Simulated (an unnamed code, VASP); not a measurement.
# How long does r²SCAN take for Y2AsN3?

The system is a crystal of composition Y2AsN3. A relaxation of cell and atoms at the r²SCAN+rVV10 level (6 atoms, 12×12×4 k mesh) took 55 min in VASP, with 1 MPI rank on an Intel Xeon (Emerald Rapids).

Starting cell: 6 atoms, space group P-6m2, edges of 3.624, 3.624 and 7.153 Å, angles of 90°, 90° and 120°, 13.56 Å³ per atom. Relaxation of cell and atoms, computed with VASP 6.6.1. Settings: plane waves to 660 eV with PAW (As, N, Y_sv); a 12×12×4 k mesh; no spin polarisation. r²SCAN+rVV10 took 55 min with 1 MPI rank on an Intel Xeon (Emerald Rapids). Result: relaxed volume 13.82 Å³/atom, no gap.

The time of r²SCAN+rVV10 includes a first relaxation with PBE, which took 7.3 min.

Starting cell: 6 atoms, space group P-6m2, edges of 3.880, 3.880 and 7.252 Å, angles of 90°, 90° and 120°, 15.76 Å³ per atom. Relaxation of cell and atoms, run with the unnamed code. Settings: plane waves to 420 eV with PAW; a 6×6×4 k mesh; no spin polarisation; PBEsol. Result: relaxed volume 13.56 Å³/atom, no gap.

Each step of the r²SCAN+rVV10 run was launched with `mpirun -np 1 vasp_std > vasp.out`.

Each time is the wall time of a single run on a host shared with other jobs, which makes it rough. The results hold for the settings shown, and need not be converged.
